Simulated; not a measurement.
# AlBSi2H7 at 2 levels of theory: results, times and hardware

AlBSi2H7 (SMILES [BH3-][Al+][SiH+][SiH3]) has 11 atoms, and is taken here with a charge of +1 and with spin multiplicity 1. A run at the r²SCAN-D4/def2-SVP level (103 basis functions) took 3.3 s, on 1 thread of an Intel Xeon Platinum 8259CL (Cascade Lake). Every run below took under ten seconds.

Neighbour distances include: Si–Si 2.42 Å, Al–Si 2.49 Å, Al–B 2.03 Å, Si–H 1.47 to 1.56 Å. Single points, run with an electronic-structure code. Each run used 1 thread of an Intel Xeon Platinum 8259CL (Cascade Lake).

| Method | Basis | Energy (hartree) | HOMO–LUMO gap (eV) | Wall time | Notes |
| --- | --- | --- | --- | --- | --- |
| r²SCAN-D4 | def2-SVP (103 functions) | −849.69361 | 0.62 | 3.3 s | no search from other starts |
| HF | STO-3G (39 functions) | −838.42115 | – | 0.38 s |  |

No cost ratio is given, since the runs differ in settings.

The r²SCAN-D4/def2-SVP run was launched with `dft run input.yaml --threads 1 --pin off --max-ram 2610MiB --events-out events.jsonl --progress --plain --runs-dir runs`.

Each time is the wall time of a single run on a shared host, where other jobs can slow it. The program was a development build of December 2026, and later builds may differ in speed. Unless noted, its times include a search for a lower state from other starts. The results hold for the settings shown, and need not be converged.
